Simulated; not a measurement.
# What HF and r²SCAN cost for GeSiH6O

GeSiH6O has 9 atoms, and is taken here as neutral and with spin multiplicity 1. A run at the r²SCAN-D4/def2-SVP level (94 basis functions) needed 5.1 s, on 1 thread of an AMD EPYC (Zen 3).

Neighbour distances: Si–O 1.64 Å, Ge–H 1.64 to 1.65 Å, Si–H 1.46 Å, O–H 0.96 Å. No bond of normal length joins GeH2 and SiH4O, which come within 2.30 Å. Single points, computed with an electronic-structure code. Each run used 1 thread of an AMD EPYC (Zen 3).
- r²SCAN-D4 (def2-SVP, 94 functions; no search from other starts): 5.1 s; energy −2444.81333 hartree, HOMO–LUMO gap 3.49 eV
- HF (STO-3G, 38 functions): 0.69 s; energy −2414.60623 hartree

No ratio is drawn from the two times, since the runs differ in settings.

The r²SCAN-D4/def2-SVP run was launched with `dft run input.yaml --threads 1 --pin off --max-ram 2610MiB --events-out events.jsonl --progress --plain --runs-dir runs`.

Each time is the wall time of a single run on a host shared with other jobs, which makes it rough. The program was a development build of December 2026, and later builds may differ in speed. Unless noted, its times include a search for a lower state from other starts. Results belong to these settings; their convergence is not shown here.
